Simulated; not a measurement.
# How long does CCSD(T) take for CH6AlInOSi?

CH6AlInOSi has 11 atoms, and is taken here as neutral and with spin multiplicity 1. A run at the CCSD(T)/def2-TZVPP level (280 basis functions) finished in 7.0 min, on 4 threads of an Arm Neoverse V1. Every run below took under ten minutes.

Neighbour distances include: In–Si 2.98 Å, In–Al 2.62 Å, In–C 2.25 Å, Al–Si 2.34 Å. Single points, computed with an electronic-structure code. Settings: core potential. Hardware for each run: 4 threads of an Arm Neoverse V1.

| Method | Basis | Energy (hartree) | Correlation energy (hartree) | HOMO–LUMO gap (eV) | Dipole (D) | Wall time | Notes |
| --- | --- | --- | --- | --- | --- | --- | --- |
| BLYP-D4 | def2-TZVPP (280 functions) | −839.00742 | – | 2.59 | – | 4.2 s |  |
| revPBE-D4 | def2-TZVPP (280 functions) | −839.00177 | – | 2.71 | – | 3.8 s |  |
| B97M-V | def2-TZVPP (280 functions) | −838.93275 | – | 2.85 | – | 18 s |  |
| r²SCAN-D4 | def2-TZVPP (280 functions) | −839.03627 | – | 3.02 | 0.87 | 9.0 s | also forces |
| HSE06-D4 | def2-TZVPP (280 functions) | −838.69937 | – | 3.50 | – | 7.0 s |  |
| PBE0-D4 | def2-TZVPP (280 functions) | −838.71970 | – | 4.24 | – | 6.5 s |  |
| r²SCANh-D4 | def2-TZVPP (280 functions) | −839.01228 | – | 3.60 | – | 11 s |  |
| B2PLYP | def2-TZVPP (280 functions) | −838.52962 | – | – | – | 12 s | 16 frozen orbitals |
| MP2 | def2-QZVPP (516 functions) | −837.51148 | −1.14311 | – | – | 48 s | 16 frozen orbitals |
| RPA@PBE | def2-TZVPP (280 functions) | −837.72653 | −1.45747 | – | – | 17 s | 16 frozen orbitals |
| CCSD(T) | def2-TZVPP (280 functions) | −837.32467 | −0.97863 | – | – | 7.0 min | 16 frozen orbitals |

At the same numerical settings on the same kind of machine, B2PLYP/def2-TZVPP took about 2.8 times as long as BLYP-D4/def2-TZVPP, RPA@PBE/def2-TZVPP about 4.1 times and CCSD(T)/def2-TZVPP about 100 times. No ratio to BLYP-D4/def2-TZVPP is drawn for r²SCAN-D4/def2-TZVPP or MP2/def2-QZVPP, since the runs differ in settings.

The CCSD(T)/def2-TZVPP run was launched with `dft run in.yaml --threads 4 --pin off --events-out ev --progress --plain --max-ram 10444MiB`.

Each time is the wall time of a single run on a shared host, where other jobs can slow it. The program was a development build of December 2026, and later builds may differ in speed. Unless noted, its times include a search for a lower state from other starts. The results hold for the settings shown, and need not be converged.
